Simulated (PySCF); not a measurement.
What M06 and PBE0 cost for C4H6

C4H6 has 10 atoms, and is taken here with a charge of −1 and with spin multiplicity 2. A run at the PBE0-D3(BJ)/ma-def2-TZVP level (176 basis functions) needed 9.4 s in PySCF, on 1 thread of an Arm Neoverse V1. Every run below took under ten minutes.

Neighbour distances: C–C 1.21 to 1.46 Å, C–H 1.10 Å. Single points, computed with PySCF 2.14.0 (with in-house routines). Settings: ma-def2-TZVP (176 functions); unrestricted; density fitting. Hardware for each run: 1 thread of an Arm Neoverse V1.

Method       Energy (hartree)  Wall time
M06          −155.86995        7.4 min
PBE0-D3(BJ)  −155.80943        9.4 s

No ratio is drawn from the two times, since the runs differ in settings. The highest filled level lies above zero in at least one run, where the extra charge is then held only by the finite basis.

Each time is the wall time of a single run on a shared host, where other jobs can slow it. Results belong to these settings; their convergence is not shown here.
